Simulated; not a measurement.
# Cr4O3 at 8 levels of theory: results, times and hardware

Cr4O3 has 7 atoms, and is taken here with a charge of +1 and with spin multiplicity 2. A run at the RPA@PBE/def2-TZVP level (273 basis functions) took 23 s, on 4 threads of an Intel Xeon Platinum 8259CL (Cascade Lake), building on an earlier run. Every run below took under five minutes.

Neighbour distances: Cr–Cr 2.67 to 3.11 Å, Cr–O 1.70 to 1.85 Å. Single points, computed with an electronic-structure code. Settings: unrestricted; no search from other starts. Each run used 4 threads of an Intel Xeon Platinum 8259CL (Cascade Lake).

| Method | Basis | Energy (hartree) | Correlation energy (hartree) | Wall time | Notes |
| --- | --- | --- | --- | --- | --- |
| PBE-D4 | def2-TZVP (273 functions) | −4402.51458 | – | 13 s | started from an earlier run; also forces |
| r²SCAN-D4 | def2-TZVP (273 functions) | −4403.44230 | – | 25 s | started from an earlier run |
| HF | STO-3G (87 functions) | −4350.84328 | – | 21 s |  |
| LC-ωPBE | def2-TZVP (273 functions) | −4402.66901 | – | 40 s | started from an earlier run |
| PBE0-D4 | def2-TZVP (273 functions) | −4402.51145 | – | 37 s | started from an earlier run |
| PBE-QIDH | def2-TZVP (273 functions) | −4401.83290 | – | 80 s | 23 frozen orbitals; started from an earlier run |
| MP2 | def2-TZVP (273 functions) | −4400.02950 | −2.14662 | 40 s | 23 frozen orbitals; started from an earlier run |
| RPA@PBE | def2-TZVP (273 functions) | −4400.96843 | −3.56325 | 23 s | 23 frozen orbitals; started from an earlier run |

No ratio to PBE-D4/def2-TZVP is drawn for the higher levels, since the runs differ in settings. ⟨S²⟩ of the unrestricted determinant reaches 8.31, against 0.75 for a pure spin state.

The RPA@PBE/def2-TZVP run was launched with `dft run in.yaml --threads 4 --pin off --events-out ev --progress --plain --max-ram 4787MiB`.

Each time is the wall time of a single run on a shared host, where other jobs can slow it. The times of the program are those of a development build of December 2026. Results belong to these settings; their convergence is not shown here.
